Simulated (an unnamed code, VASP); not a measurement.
# Timings for NbSnSi: PBE and r²SCAN

The system is a crystal of composition NbSnSi. A run at the r²SCAN level (6 atoms, 10×10×4 k mesh) needed 6.0 min in VASP, with 1 MPI rank on an Intel Xeon 6975P-C (Granite Rapids).

Starting cell: 6 atoms, space group P4/nmm, edges of 3.388, 3.388 and 8.543 Å, angles of 90°, 16.34 Å³ per atom. Relaxation of cell and atoms, computed with the unnamed code. Further output: DOS, Bader charges, populations and fields on a grid. Settings: plane waves to 420 eV with PAW; a 6×6×2 k mesh; noncollinear spin; started from an earlier run; PBE. Result: relaxed volume 18.80 Å³/atom, no gap.

The cell is the same as at the start above. Single point with forces, stress and populations, run with VASP 6.6.1. Settings: plane waves to 520 eV with PAW (Nb_sv, Si, Sn_d); a 10×10×4 k mesh; no spin polarisation. r²SCAN took 6.0 min with 1 MPI rank on an Intel Xeon 6975P-C (Granite Rapids). Result: no gap, pressure 19.3 GPa, largest force 1.930 eV/Å.

The forces show that the atoms are well away from equilibrium. The time of r²SCAN includes a first step with PBE, which took 84 s.

Each step of the r²SCAN run was launched with `mpirun -np 1 vasp_std > vasp.out`.

Times are wall-clock times, each measured once on a host shared with other jobs, which makes it rough. The unnamed code was a development build of December 2026. Some runs may not have reached the lowest state. Results belong to these settings; their convergence is not shown here.
